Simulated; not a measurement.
# How long does HSE06 take for W17BiS36?

The system is a supercell of composition W17BiS36 with a charge of +1 per cell. A run at the HSE06 level (54 atoms, 1×1×1 shifted k mesh) took 87 s, on 8 threads of an Intel Xeon 6975P-C (Granite Rapids), building on an earlier run. Every run below took under five minutes.

Cell: 54 atoms, edges of 9.381, 9.381 and 12.165 Å, angles of 90°, 90° and 120°, 17.17 Å³ per atom. Single points with forces, computed with an electronic-structure code. Settings: a 1×1×1 shifted k mesh; no spin polarisation. Each run used 8 threads of an Intel Xeon 6975P-C (Granite Rapids).
- LDA (plane waves to 420 eV with PAW (an earlier set)): 4.7 s; gap 0.21 eV, largest force 0.452 eV/Å
- PBE (plane waves to 550 eV with PAW (an earlier set)): 7.6 s; gap 0.24 eV, largest force 0.015 eV/Å
- r²SCAN (plane waves to 500 eV with PAW (an earlier set)): 9.7 s; gap 0.29 eV, largest force 0.341 eV/Å
- HSE06 (plane waves to 420 eV with PAW (an earlier set); started from an earlier run; also populations and analysis of states): 87 s; largest force 0.613 eV/Å

No ratio to PBE is drawn for r²SCAN or HSE06, since the runs differ in settings. At one k point in this cell, the results of HSE06 may be off.

The HSE06 run was launched with `dft run input.yaml --threads 8 --pin off --max-ram 18841MiB --backend cpu --events-out ev --progress --plain --runs-dir out`.

Times are wall-clock times, each measured once on a shared host, where other jobs can slow it. The program was a development build of December 2026, and later builds may differ in speed. Gaps lie between the cell's highest filled and lowest empty level on the k mesh. The 1×1×1 mesh is coarse, and a denser one would cost more. The results hold for the settings shown, and need not be converged.
